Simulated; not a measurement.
# GeHI3: results and run times by method

GeHI3 (SMILES [I][GeH]([I])[I]) has 5 atoms, and is taken here as neutral and with spin multiplicity 1. A run at the CCSD(T)/def2-TZVPP level (212 basis functions) finished in 6.7 min, on 4 threads of an Arm Neoverse V2.

Neighbour distances: Ge–I 2.50 Å, Ge–H 1.53 Å. Single points, run with an electronic-structure code. Settings: core potential. Each one ran with 4 threads of an Arm Neoverse V2.

| Method | Basis | Energy (hartree) | Correlation energy (hartree) | HOMO–LUMO gap (eV) | Dipole (D) | Wall time | Notes |
| --- | --- | --- | --- | --- | --- | --- | --- |
| BLYP-D4 | def2-TZVPP (212 functions) | −2970.75750 | – | 3.01 | – | 2.5 s |  |
| revPBE-D4 | def2-TZVPP (212 functions) | −2970.83155 | – | 3.18 | – | 2.3 s |  |
| B97M-V | def2-TZVPP (212 functions) | −2970.41632 | – | 3.69 | – | 11 s |  |
| r²SCAN-D4 | def2-TZVPP (212 functions) | −2971.19789 | – | 3.56 | 0.64 | 6.5 s | also forces |
| HSE06-D4 | def2-TZVPP (212 functions) | −2970.63964 | – | 4.27 | – | 5.5 s |  |
| LC-ωPBE | def2-TZVPP (212 functions) | −2970.68179 | – | 9.59 | – | 3.4 s |  |
| PBE0-D4 | def2-TZVPP (212 functions) | −2970.64344 | – | 5.01 | – | 4.9 s |  |
| PBE-QIDH | def2-TZVPP (212 functions) | −2969.85172 | – | – | – | 9.5 s | 21 frozen orbitals |
| MP2 | def2-QZVPP (365 functions) | −2968.61828 | −2.51257 | – | – | 22 s | 21 frozen orbitals |
| RPA@PBE | def2-TZVPP (212 functions) | −2968.20407 | −2.20422 | – | – | 9.0 s | 21 frozen orbitals |
| CCSD(T) | def2-TZVPP (212 functions) | −2967.74569 | −1.68552 | – | – | 6.7 min | 21 frozen orbitals |

At the same numerical settings on the same kind of machine, PBE-QIDH/def2-TZVPP took about 3.8 times as long as BLYP-D4/def2-TZVPP, RPA@PBE/def2-TZVPP about 3.6 times and CCSD(T)/def2-TZVPP about 160 times. No ratio to BLYP-D4/def2-TZVPP is drawn for r²SCAN-D4/def2-TZVPP or MP2/def2-QZVPP, since the runs differ in settings.

The CCSD(T)/def2-TZVPP run was launched with `dft run in.yaml --threads 4 --pin off --events-out ev --progress --plain --max-ram 11315MiB`.

Times are wall-clock times, each measured once on a host shared with other jobs, which makes it rough. The program was a development build of December 2026, and later builds may differ in speed. Unless noted, its times include a search for a lower state from other starts. Results belong to these settings; their convergence is not shown here.
